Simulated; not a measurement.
How long does RPA@PBE take for BNH6O3?

BNH6O3 (SMILES O=[O+][O-].[BH3-][NH3+]) has 11 atoms, and is taken here as neutral and with spin multiplicity 1. A run at the RPA@PBE/aug-pcseg-1 level (169 basis functions) took 20 s, on 1 thread of an Intel Xeon at 2.7 GHz.

Neighbour distances: O–O 1.24 Å, B–N 1.64 Å, N–H 1.01 Å, B–H 1.21 Å. No bond of normal length joins O3 and BNH6, which come within 2.48 Å. Single points, run with an electronic-structure code. Settings: aug-pcseg-1 (169 functions). Each run used 1 thread of an Intel Xeon at 2.7 GHz.

Method                Energy (hartree)  Correlation energy (hartree)  Wall time  Notes
PBE-D4                −308.27462        –                             11 s
HF                    −306.81266        –                             4.2 s
B3LYP-D4              −308.60117        –                             6.6 s
CAM-B3LYP-D3(BJ)-ATM  −308.46624        –                             9.3 s
PBE0                  −308.23784        –                             8.4 s
B2PLYP                −308.30834        –                             14 s       5 frozen orbitals
MP2                   −307.76242        −0.94974                      15 s       5 frozen orbitals
RPA@PBE               −308.18776        −1.43375                      20 s       5 frozen orbitals

With matching settings and hardware, MP2 took about 2.3 times as long as B3LYP-D4. No ratio to B3LYP-D4 is drawn for B2PLYP or RPA@PBE, since the runs differ in settings.

The RPA@PBE run was launched with:
    dft run run.yaml --threads 1 --pin off --max-ram 2610MiB --events-out events.jsonl --progress --plain --runs-dir runs

Times are wall-clock times, each measured once on a host shared with other jobs, which makes it rough. The program was a development build of December 2026, and later builds may differ in speed. Unless noted, its times include a search for a lower state from other starts. The results hold for the settings shown, and need not be converged.
